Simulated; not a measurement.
The cost of calculations on C2H6Cl2Sn

C2H6Cl2Sn (SMILES [CH3][Sn]([CH3])([Cl])[Cl]) has 11 atoms, and is taken here as neutral and with spin multiplicity 1. A run at the CCSD(T)/def2-TZVPP level (280 basis functions) needed 9.5 s, on one NVIDIA H100 GPU and 2 threads of an AMD EPYC 7R13 (Zen 3). Every run below took under ten seconds.

Neighbour distances: Sn–Cl 2.33 Å, Sn–C 2.12 Å, C–H 1.09 Å. Single points, computed with an electronic-structure code. Settings: core potential.

Method      Basis                       Energy (hartree)  Correlation energy (hartree)  HOMO–LUMO gap (eV)  Dipole (D)  Wall time  Hardware                                            Notes
LDA         def2-TZVPP (280 functions)  −1210.60923       –                             5.15                –           8.5 s      1 × NVIDIA H100 + 2 threads, AMD EPYC 7R13 (Zen 3)
BLYP-D4     def2-TZVPP (280 functions)  −1214.59903       –                             5.18                –           3.1 s      1 × NVIDIA H100 + 2 threads, AMD EPYC 7R13 (Zen 3)
B97M-V      def2-TZVPP (280 functions)  −1214.46129       –                             6.00                –           4.8 s      1 × NVIDIA H100 + 2 threads, AMD EPYC 7R13 (Zen 3)
r²SCAN-D4   def2-TZVPP (280 functions)  −1214.66745       –                             5.87                3.84        5.5 s      1 × NVIDIA H100 + 2 threads, AMD EPYC 7R13 (Zen 3)  also forces
HF          def2-SVPD (174 functions)   −1211.35118       –                             –                   4.12        5.5 s      2 threads, AMD EPYC 7R13 (Zen 3)                    also forces
HSE06-D4    def2-TZVPP (280 functions)  −1214.28323       –                             6.75                –           8.5 s      1 × NVIDIA H100 + 2 threads, AMD EPYC 7R13 (Zen 3)
PBE0-D4     def2-TZVPP (280 functions)  −1214.30590       –                             7.52                –           4.2 s      1 × NVIDIA H100 + 2 threads, AMD EPYC 7R13 (Zen 3)
r²SCANh-D4  def2-TZVPP (280 functions)  −1214.65101       –                             6.68                –           7.5 s      1 × NVIDIA H100 + 2 threads, AMD EPYC 7R13 (Zen 3)
PBE-QIDH    def2-TZVPP (280 functions)  −1213.92794       –                             –                   –           5.0 s      1 × NVIDIA H100 + 2 threads, AMD EPYC 7R13 (Zen 3)  16 frozen orbitals
MP2         def2-QZVPP (516 functions)  −1213.11630       −1.33457                      –                   –           7.5 s      1 × NVIDIA H100 + 2 threads, AMD EPYC 7R13 (Zen 3)  16 frozen orbitals
RPA@PBE     def2-TZVPP (280 functions)  −1213.36686       −1.68018                      –                   –           9.5 s      1 × NVIDIA H100 + 2 threads, AMD EPYC 7R13 (Zen 3)  16 frozen orbitals
CCSD(T)     def2-TZVPP (280 functions)  −1212.89999       −1.15015                      –                   –           9.5 s      1 × NVIDIA H100 + 2 threads, AMD EPYC 7R13 (Zen 3)  16 frozen orbitals

No ratio to LDA/def2-TZVPP is drawn for the higher levels, because of different settings or a GPU on a shared host. A busy host probably lengthened the runs of LDA/def2-TZVPP, r²SCAN-D4/def2-TZVPP and RPA@PBE/def2-TZVPP.

The CCSD(T)/def2-TZVPP run was launched with:
    dft run in.yaml --threads 2 --pin off --events-out ev --progress --plain --max-ram 32768MiB --backend cuda --devices 0, --max-vram 18GiB

Times are wall-clock times, each measured once on a host shared with other jobs, which makes it rough. Other jobs may have used the GPU too. The times of the program are those of a development build of December 2026. Unless noted, its times include a search for a lower state from other starts. The results hold for the settings shown, and need not be converged.
